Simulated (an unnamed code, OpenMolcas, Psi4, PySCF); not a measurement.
# C2H6: results and run times by method

C2H6 has 8 atoms, and is taken here with a charge of +1 and with spin multiplicity 2. A run at the CCSD(T)/def2-SVPD level (88 basis functions) finished in 1.7 min in the unnamed code, on 1 thread of an Arm Neoverse N1.

Neighbour distances: C–C 1.52 Å, C–H 1.09 Å. Single points, computed with the unnamed code. Settings: unrestricted.

| Method | Basis | Energy (hartree) | Correlation energy (hartree) | Wall time | Hardware | Notes |
| --- | --- | --- | --- | --- | --- | --- |
| PBE | def2-SVPD (88 functions) | −79.21032 | – | 34 s | 1 thread, Arm Neoverse N1 |  |
| revPBE | def2-SVPD (88 functions) | −79.30942 | – | 34 s | 1 thread, Arm Neoverse N1 |  |
| r²SCAN | def2-SVPD (88 functions) | −79.26994 | – | 61 s | 1 thread, Arm Neoverse N1 |  |
| HF | def2-SVPD (88 functions) | −78.73166 | – | 9.6 s | 1 thread, Arm Neoverse N1 |  |
| B3LYP | def2-SVPD (88 functions) | −79.32722 | – | 49 s | 1 thread, Arm Neoverse N1 |  |
| HSE06 | def2-SVPD (88 functions) | −79.21403 | – | 56 s | 1 thread, Arm Neoverse N1 |  |
| PBE0 | def2-SVPD (88 functions) | −79.21911 | – | 54 s | 1 thread, Arm Neoverse N1 |  |
| B2PLYP | def2-SVPD (88 functions) | −79.21525 | – | 69 s | 1 thread, Arm Neoverse N1 | 2 frozen orbitals |
| MP2 | def2-SVPD (88 functions) | −79.00590 | −0.27424 | 9.3 s | 1 thread, Arm Neoverse N1 | 2 frozen orbitals |
| RPA@PBE0 | def2-SVPD (88 functions) | −79.20682 | −0.49008 | 60 s | 1 thread, Arm Neoverse N1 | 2 frozen orbitals |
| CCSD(T) | def2-SVPD (88 functions) | −79.05509 | −0.32343 | 1.7 min | 1 thread, Arm Neoverse N1 | 2 frozen orbitals |
| CCSDT | STO-3G (16 functions) | −78.00749 | −0.13338 | 1.4 s | 1 thread, Arm Neoverse V1 | 2 frozen orbitals |
| CCSDT(Q) | STO-3G (16 functions) | −78.00758 | −0.13346 | 2.3 s | 1 thread, Arm Neoverse V1 | 2 frozen orbitals |
| CCSDTQ | STO-3G (16 functions) | −78.00759 | −0.13348 | 50 s | 1 thread, Arm Neoverse V1 | 2 frozen orbitals |

No ratio to PBE/def2-SVPD is drawn for the higher levels, because of different hardware or settings or searches for a lower state. MP2/def2-SVPD gives 85 % of the correlation energy of CCSD(T)/def2-SVPD.

The geometry is the same as above. Single points, computed with Psi4 1.11. Settings: def2-SVPD (88 functions); unrestricted.

| Method | Energy (hartree) | Correlation energy (hartree) | Hardware | Notes |
| --- | --- | --- | --- | --- |
| PBE | −79.20958 | – | 1 thread, Intel Xeon Platinum 8488C (Sapphire Rapids) | also forces |
| HF | −78.72639 | – | 1 thread, Intel Xeon Platinum 8488C (Sapphire Rapids) |  |
| ωB97X-V | −79.28865 | – | 1 thread, Intel Xeon Platinum 8488C (Sapphire Rapids) |  |
| DSD-PBEP86 | −79.12351 | – | 1 thread, Intel Xeon Platinum 8488C (Sapphire Rapids) | 2 frozen orbitals |
| MP2 | −79.02916 | −0.30277 | 1 thread, Intel Xeon Platinum 8488C (Sapphire Rapids) | 2 frozen orbitals |
| MP3 | −79.05859 | −0.33219 | 1 thread, Intel Xeon Platinum 8488C (Sapphire Rapids) | 2 frozen orbitals |
| CCSD(T) | −79.07326 | −0.34687 | 1 thread, AMD EPYC 7R43 (Zen 3) | 2 frozen orbitals |

MP2 gives 87 % of the correlation energy of CCSD(T).

The geometry is the same as above. Single points, run with PySCF 2.14.0. Settings: unrestricted.

| Method | Basis | Energy (hartree) | Correlation energy (hartree) | Hardware | Notes |
| --- | --- | --- | --- | --- | --- |
| r²SCAN | def2-SVPD (88 functions) | −79.26993 | – | 1 thread, Arm Neoverse V2 |  |
| B3LYP | def2-SVPD (88 functions) | −79.32722 | – | 1 thread, Arm Neoverse V2 |  |
| B2PLYP | def2-SVPD (88 functions) | −79.21517 | – | 1 thread, Arm Neoverse V2 | 2 frozen orbitals |
| MP2 | def2-TZVPP (146 functions) | −79.16602 | −0.35288 | 1 thread, AMD EPYC 7R43 (Zen 3) | 2 frozen orbitals |
| CCSD(T) | def2-SVPD (88 functions) | −79.07326 | −0.34687 | 1 thread, Arm Neoverse V1 | 2 frozen orbitals |

The geometry is the same as above. Single points, run with OpenMolcas 26.06. Settings: def2-SVPD (88 functions); unrestricted. Each run used 1 thread of an Arm Neoverse V1.

| Method | Energy (hartree) |
| --- | --- |
| PBE | −79.20958 |
| r²SCAN | −79.26993 |
| HF | −78.73166 |
| PBE0 | −79.21911 |

The CCSD(T)/def2-SVPD (unnamed code) run was launched with `dft run molecule.yaml --threads 1 --pin off --max-ram 3480MiB --events-out events.jsonl --progress --plain --runs-dir runs`.

Each time is the wall time of a single run on a shared host, where other jobs can slow it. The times of the unnamed code are those of a development build of December 2026. Unless noted, its times include a search for a lower state from other starts. The results hold for the settings shown, and need not be converged.
